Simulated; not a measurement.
# AlSiPH6: results and run times by method

AlSiPH6 (SMILES [AlH2][SiH2]P) has 9 atoms, and is taken here as neutral and with spin multiplicity 1. A run at the CCSD(T)/def2-TZVPP level (210 basis functions) finished in 30 s, on 2 threads of an Intel Xeon Platinum 8581C (Emerald Rapids). Every run below took under a minute.

Neighbour distances include: Si–P 2.27 Å, Al–Si 2.45 Å, P–H 1.42 Å, Si–H 1.49 Å. Single points, run with an electronic-structure code. Each run used 2 threads of an Intel Xeon Platinum 8581C (Emerald Rapids).

| Method | Basis | Energy (hartree) | Correlation energy (hartree) | HOMO–LUMO gap (eV) | Dipole (D) | Wall time | Notes |
| --- | --- | --- | --- | --- | --- | --- | --- |
| LDA | def2-TZVPP (210 functions) | −873.34733 | – | 3.29 | – | 0.90 s |  |
| BLYP-D4 | def2-TZVPP (210 functions) | −876.88429 | – | 3.38 | – | 1.4 s |  |
| B97M-V | def2-TZVPP (210 functions) | −876.67258 | – | 3.80 | – | 5.5 s |  |
| r²SCAN-D4 | def2-TZVPP (210 functions) | −876.80069 | – | 3.90 | 0.71 | 2.9 s | also forces |
| CAM-B3LYP-D4 | def2-TZVPP (210 functions) | −876.90223 | – | 7.38 | – | 2.6 s |  |
| HSE06-D4 | def2-TZVPP (210 functions) | −876.49837 | – | 4.46 | – | 2.3 s |  |
| PBE0-D4 | def2-TZVPP (210 functions) | −876.51921 | – | 5.22 | – | 1.9 s |  |
| PBE-QIDH | def2-TZVPP (210 functions) | −876.25053 | – | – | – | 3.8 s | 15 frozen orbitals |
| MP2 | def2-QZVPP (390 functions) | −875.51057 | −0.39359 | – | – | 13 s | 15 frozen orbitals |
| RPA@PBE | def2-TZVPP (210 functions) | −875.78006 | −0.73626 | – | – | 3.2 s | 15 frozen orbitals |
| CCSD(T) | def2-TZVPP (210 functions) | −875.53393 | −0.44276 | – | – | 30 s | 15 frozen orbitals |

With matching settings and hardware, PBE-QIDH/def2-TZVPP took about 2.6 times as long as BLYP-D4/def2-TZVPP, RPA@PBE/def2-TZVPP about 2.2 times and CCSD(T)/def2-TZVPP about 21 times. No ratio to BLYP-D4/def2-TZVPP is drawn for r²SCAN-D4/def2-TZVPP or MP2/def2-QZVPP, since the runs differ in settings.

The CCSD(T)/def2-TZVPP run was launched with `dft run in.yaml --threads 2 --pin off --events-out ev --progress --plain --max-ram 4352MiB`.

Each time is the wall time of a single run on a shared host, where other jobs can slow it. The program was a development build of December 2026, and later builds may differ in speed. Unless noted, its times include a search for a lower state from other starts. Results belong to these settings; their convergence is not shown here.
